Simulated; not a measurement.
# AuN4H12 at 3 levels of theory: results, times and hardware

AuN4H12 (SMILES [NH3]->[Au+](<-[NH3])(<-[NH3])<-[NH3]) has 17 atoms, and is taken here with a charge of +1 and with spin multiplicity 1. A run at the B3LYP/def2-SVP level (148 basis functions) finished in 75 s, on 1 thread of an Intel Xeon at 2.5 GHz (Skylake/Cascade Lake). Every run below took under five minutes.

Neighbour distances: Au–N 2.36 to 2.37 Å, N–H 1.01 Å. Single points with forces, run with an electronic-structure code. Settings: def2-SVP (148 functions); core potential. Each run used 1 thread of an Intel Xeon at 2.5 GHz (Skylake/Cascade Lake).

| Method | Energy (hartree) | HOMO–LUMO gap (eV) | Wall time |
| --- | --- | --- | --- |
| HF | −359.26583 | 12.32 | 52 s |
| B3LYP | −361.68994 | 5.07 | 75 s |
| PBE0 | −361.37001 | 5.65 | 75 s |

With matching settings and hardware, PBE0 took about 1.4 times as long as HF.

The B3LYP run was launched with `dft run in.yaml --threads 1 --pin off --max-ram 3480MiB --events-out events.jsonl --progress --plain --runs-dir runs`.

Each time is the wall time of a single run on a shared host, where other jobs can slow it. The program was a development build of December 2026, and later builds may differ in speed. Unless noted, its times include a search for a lower state from other starts. The results hold for the settings shown, and need not be converged.
